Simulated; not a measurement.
What r²SCAN and CCSD(T) cost for C2HOSe

C2HOSe (SMILES O=C=C[Se]) has 5 atoms, and is taken here as neutral and with spin multiplicity 2. A run at the CCSD(T)/def2-SVP level (79 basis functions) took 16 s, on 1 thread of an Arm Neoverse V1. Every run below took under a minute.

Neighbour distances: C–Se 1.88 Å, C–O 1.17 Å, C–C 1.35 Å, C–H 1.10 Å. Single points, run with an electronic-structure code. Settings: unrestricted. Hardware for each run: 1 thread of an Arm Neoverse V1.

Method   Basis                       Energy (hartree)  Correlation energy (hartree)  Dipole (D)  Wall time  Notes
PBE0     def2-TZVPD (180 functions)  −2553.14515       –                             1.57        19 s       also forces
MP2      def2-TZVPP (155 functions)  −2551.81826       −0.77555                      –           20 s       12 frozen orbitals
CCSD(T)  def2-SVP (79 functions)     −2551.24719       −0.68323                      –           16 s       12 frozen orbitals

No ratio to PBE0/def2-TZVPD is drawn for MP2/def2-TZVPP or CCSD(T)/def2-SVP, since the runs differ in settings.

Another geometry was used too. Neighbour distances: C–Se 1.87 Å, C–O 1.15 Å, C–C 1.31 Å, C–H 1.07 Å. Single point, run with an electronic-structure code. Settings: def2-SVP (79 functions); unrestricted; no search from other starts. r²SCAN-D4 took 4.8 s on 1 thread of an Arm Neoverse V1. Result: energy −2553.04625 hartree.

The CCSD(T)/def2-SVP run was launched with:
    dft run input.yaml --threads 1 --pin off --max-ram 2610MiB --events-out events.jsonl --progress --plain --runs-dir runs

Each time is the wall time of a single run on a shared host, where other jobs can slow it. The program was a development build of December 2026, and later builds may differ in speed. Unless noted, its times include a search for a lower state from other starts. The results hold for the settings shown, and need not be converged.
